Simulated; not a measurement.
# What PBE and RPA@PBE cost for Hf3

Hf3 has 3 atoms, and is taken here with a charge of −1 and with spin multiplicity 2. A run at the RPA@PBE/def2-TZVPD level (129 basis functions) took 32 s, on 4 threads of an Arm Neoverse V2, building on an earlier run. Every run below took under five minutes.

Neighbour distances: Hf–Hf 2.61 to 2.78 Å. Single points, computed with an electronic-structure code. Settings: def2-TZVPD (129 functions); unrestricted; core potential; started from an earlier run. Hardware for each run: 4 threads of an Arm Neoverse V2.

| Method | Energy (hartree) | Correlation energy (hartree) | Wall time | Notes |
| --- | --- | --- | --- | --- |
| LDA | −143.51531 | – | 27 s | no search from other starts |
| PBE-D4 | −143.90814 | – | 29 s | no search from other starts |
| B97M-V | −143.80944 | – | 47 s | no search from other starts |
| r²SCAN-D4 | −143.87232 | – | 51 s | no search from other starts |
| BHLYP-D4 | −143.46559 | – | 14 s | no search from other starts |
| PBE0-D4 | −143.77159 | – | 3.0 min |  |
| ωB97M-V | −143.52421 | – | 80 s | no search from other starts |
| PBE-QIDH | −143.46137 | – | 44 s | no frozen orbitals; no search from other starts; also forces |
| RPA@PBE | −143.33989 | −1.33625 | 32 s | no frozen orbitals; no search from other starts |

No ratio to PBE-D4 is drawn for the higher levels, because of different settings or a start from an earlier run. The highest filled level lies above zero in at least one run, where the extra charge is then held only by the finite basis. ⟨S²⟩ of the unrestricted determinant reaches 2.65, against 0.75 for a pure spin state.

The RPA@PBE run was launched with `dft run in.yaml --threads 4 --pin off --events-out ev --progress --plain --max-ram 3916MiB`.

Times are wall-clock times, each measured once on a host shared with other jobs, which makes it rough. The times of the program are those of a development build of December 2026. Unless noted, its times include a search for a lower state from other starts. Results belong to these settings; their convergence is not shown here.
